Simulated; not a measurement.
# How long does MP2 take for Cu3O2?

Cu3O2 has 5 atoms, and is taken here as neutral and with spin multiplicity 2. A run at the MP2/def2-TZVP level (197 basis functions) took 8.0 s, on 4 threads of an AMD EPYC 9R45 (Zen 5), building on an earlier run. Every run below took under ten seconds.

Neighbour distances: Cu–Cu 2.50 to 2.71 Å, Cu–O 1.78 to 1.81 Å. Single points, computed with an electronic-structure code. Settings: def2-TZVP (197 functions); unrestricted; no search from other starts; started from an earlier run. Hardware for each run: 4 threads of an AMD EPYC 9R45 (Zen 5).

| Method | Energy (hartree) | Correlation energy (hartree) | Dipole (D) | Wall time | Notes |
| --- | --- | --- | --- | --- | --- |
| PBE-D4 | −5071.21334 | – | 3.60 | 2.6 s | also forces |
| r²SCAN-D4 | −5071.97042 | – | – | 4.9 s |  |
| B3LYP-D4 | −5072.20692 | – | – | 4.4 s |  |
| HSE06-D4 | −5071.13803 | – | – | 3.5 s |  |
| PBE0-D4 | −5071.15258 | – | – | 4.9 s |  |
| PBE-QIDH | −5070.25042 | – | – | 9.0 s | 29 frozen orbitals |
| MP2 | −5068.25745 | −1.74954 | – | 8.0 s | 29 frozen orbitals |

No ratio to PBE-D4 is drawn for the higher levels, since the runs differ in settings. ⟨S²⟩ of the unrestricted determinant reaches 0.94, against 0.75 for a pure spin state.

The MP2 run was launched with `dft run in.yaml --threads 4 --pin off --events-out ev --progress --plain --max-ram 4787MiB`.

Times are wall-clock times, each measured once on a shared host, where other jobs can slow it. The program was a development build of December 2026, and later builds may differ in speed. The results hold for the settings shown, and need not be converged.
